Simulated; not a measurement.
# KSbS2: results and run times by method

The system is a crystal of composition KSbS2. A run at the HSE06 level (4 atoms, 4×4×4 k mesh) took 86 s, on 2 threads of an Arm Neoverse V1. Every run below took under five minutes.

Cell: 4 atoms, space group P4/mmm, edges of 4.170, 4.170 and 5.657 Å, angles of 90°, 24.59 Å³ per atom. Single points with forces and stress, computed with an electronic-structure code. Settings: no spin polarisation. Each one ran with 2 threads of an Arm Neoverse V1.

| Method | Basis | k mesh | Gap (eV) | Pressure (GPa) | Wall time | Notes |
| --- | --- | --- | --- | --- | --- | --- |
| PBE | PAW, 420 eV | 6×6×4 | none | 1.0 | 4.6 s | also bands on a path and fields on a grid |
| r²SCAN | PAW, 500 eV | 6×6×4 | none | 0.0 | 7.5 s | also bands on a path and fields on a grid |
| HSE06 | PAW, 420 eV | 4×4×4 | none | −0.6 | 86 s | also bands on a path and fields on a grid |
| PBE0 | PAW, 420 eV | 4×4×4 | 0.92 | −0.7 | 33 s |  |

No ratio to PBE is drawn for r²SCAN, HSE06 or PBE0, since the runs differ in settings.

The starting cell is the same as above. Relaxation of cell and atoms, run with an electronic-structure code. Further output: fields on a grid. Settings: plane waves to 420 eV with PAW; a 4×4×4 k mesh; no spin polarisation. HSE06 took 1.7 min on 2 threads of an Arm Neoverse V1. Result: relaxed volume 24.33 Å³/atom, gap 0.54 eV.

Starting cell: 4 atoms, space group P4/mmm, edges of 4.200, 4.200 and 5.689 Å, angles of 90°, 25.08 Å³ per atom. Relaxations of cell and atoms, run with an electronic-structure code. Settings: a 6×6×4 k mesh; no spin polarisation. Hardware for each run: 2 threads of an Arm Neoverse V1.

| Method | Basis | Relaxed volume (Å³/atom) | Gap (eV) | Wall time |
| --- | --- | --- | --- | --- |
| PBEsol | PAW, 420 eV | 23.82 | 0.19 | 8.7 s |
| r²SCAN | PAW, 500 eV | 24.59 | 0.32 | 18 s |

No ratio is drawn from the two times, since the runs differ in settings.

The HSE06 (single point) run was launched with `dft run input.yaml --threads 2 --pin off --max-ram 2211MiB --backend cpu --events-out ev --progress --plain --runs-dir out`.

Times are wall-clock times, each measured once on a host shared with other jobs, which makes it rough. The program was a development build of December 2026, and later builds may differ in speed. Gaps are read on the k mesh, which can miss the band edges. The results hold for the settings shown, and need not be converged.
